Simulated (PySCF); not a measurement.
# Timings for BSiH4O2Cl: BLYP, PBE0 and more

BSiH4O2Cl (SMILES OB(O)[SiH2]Cl) has 9 atoms, and is taken here as neutral and with spin multiplicity 1. An NMR calculation at the PBE0/pcSseg-1 level (119 basis functions) finished in 12 s in PySCF, on 1 thread of an Arm Neoverse V1.

Neighbour distances include: Si–Cl 2.03 Å, B–Si 1.97 Å, B–O 1.35 Å, Si–H 1.47 Å. NMR calculations, run with PySCF 2.14.0 (with in-house routines). Settings: density fitting. Each run used 1 thread of an Arm Neoverse V1.
- BLYP (def2-TZVP, 191 functions; continuum solvent, tetrahydrofuran): 11 s; mean H shielding 27.05 ppm, HOMO–LUMO gap 5.47 eV
- HCTH407 (pcSseg-2, 250 functions): 32 s; mean H shielding 27.12 ppm, HOMO–LUMO gap 5.43 eV
- PBE0 (pcSseg-1, 119 functions; also field gradients and fields on a grid): 12 s; mean H shielding 27.08 ppm, HOMO–LUMO gap 7.58 eV

No ratio to BLYP/def2-TZVP is drawn for PBE0/pcSseg-1, since the runs differ in settings.

Times are wall-clock times, each measured once on a shared host, where other jobs can slow it. The results hold for the settings shown, and need not be converged.
